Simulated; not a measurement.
# What PBE and PBE0 cost for Si3Te2

Si3Te2 has 5 atoms, and is taken here with a charge of +1 and with spin multiplicity 2. A run at the PBE0-D4/def2-TZVP level (211 basis functions) finished in 15 s, on 4 threads of an Arm Neoverse V2. Every run below took under a minute.

Neighbour distances: Si–Te 2.65 to 2.76 Å, Si–Si 2.56 Å. Single points, run with an electronic-structure code. Settings: def2-TZVP (211 functions); unrestricted; no search from other starts; core potential. Each run used 4 threads of an Arm Neoverse V2.
- PBE-D4 (started from an earlier run): 6.0 s; energy −1403.91525 hartree
- r²SCAN-D4 (started from an earlier run): 15 s; energy −1404.46280 hartree
- PBE0-D4: 15 s; energy −1404.00456 hartree

No ratio to PBE-D4 is drawn for r²SCAN-D4 or PBE0-D4, because of different settings or a start from an earlier run.

The PBE0-D4 run was launched with `dft run in.yaml --threads 4 --pin off --events-out ev --progress --plain --max-ram 4787MiB`.

Times are wall-clock times, each measured once on a host shared with other jobs, which makes it rough. The times of the program are those of a development build of December 2026. The results hold for the settings shown, and need not be converged.
